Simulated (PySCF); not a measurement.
# Y2S3: results and run times by method

Y2S3 has 5 atoms, and is taken here as neutral and with spin multiplicity 1. A run at the B3LYP level (116 basis functions) took 6.3 s in PySCF, on 2 threads of an AMD EPYC 9B14 (Zen 4), building on an earlier run. Every run below took under ten seconds.

Neighbour distances: Y–Y 3.00 Å, Y–S 2.52 Å. Single points with forces, run with PySCF 2.14.0. Settings: Y def2-SVP with ECP28, S def2-SVP (116 functions); density fitting; started from an earlier run. Each run used 2 threads of an AMD EPYC 9B14 (Zen 4).

| Method | Energy (hartree) | HOMO–LUMO gap (eV) | Wall time |
| --- | --- | --- | --- |
| BLYP | −1271.04000 | 1.49 | 7.4 s |
| TPSS | −1271.19974 | 1.75 | 9.8 s |
| B3LYP | −1271.18354 | 2.71 | 6.3 s |
| TPSSh | −1271.16962 | 2.40 | 8.3 s |

No ratio to BLYP is drawn for TPSS, B3LYP or TPSSh, because of a start from an earlier run.

The B3LYP run was launched with `OMP_NUM_THREADS=2 python run.py`.

Times are wall-clock times, each measured once on a shared host, where other jobs can slow it. Results belong to these settings; their convergence is not shown here.
